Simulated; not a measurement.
# The cost of calculations on NbMo17HS36

The system is a supercell of composition NbMo17HS36 with a charge of +1 per cell. A run at the HSE06 level (55 atoms, 1×1×1 shifted k mesh) took 67 s, on one NVIDIA H100 GPU and 2 threads of an AMD EPYC 7R13 (Zen 3), building on an earlier run. Every run below took under five minutes.

Cell: 55 atoms, edges of 9.367, 9.367 and 12.083 Å, angles of 90°, 90° and 120°, 16.69 Å³ per atom. Single points with forces, computed with an electronic-structure code. Settings: a 1×1×1 shifted k mesh; spin-polarised; total moment held. Each one ran with one NVIDIA H100 GPU and 2 threads of an AMD EPYC 7R13 (Zen 3).
- PBE (plane waves to 550 eV with PAW (an earlier set)): 5.9 s; gap 0.05 eV, largest force 0.012 eV/Å, net moment 1.00 μB
- r²SCAN (plane waves to 500 eV with PAW (an earlier set)): 17 s; gap 0.09 eV, largest force 0.290 eV/Å, net moment 1.00 μB
- HSE06 (plane waves to 420 eV with PAW (an earlier set); started from an earlier run; also populations, field gradients and analysis of states): 67 s; largest force 0.586 eV/Å

No ratio to PBE is drawn for r²SCAN or HSE06, since the runs differ in settings. At one k point in this cell, the results of HSE06 may be off.

Each time is the wall time of a single run on a host shared with other jobs, which makes it rough. Other jobs may have used the GPU too. The program was a development build of December 2026, and later builds may differ in speed. With spin, its times can include a search for a lower state. Gaps lie between the cell's highest filled and lowest empty level on the k mesh. The 1×1×1 mesh is coarse, and a denser one would cost more. Results belong to these settings; their convergence is not shown here.
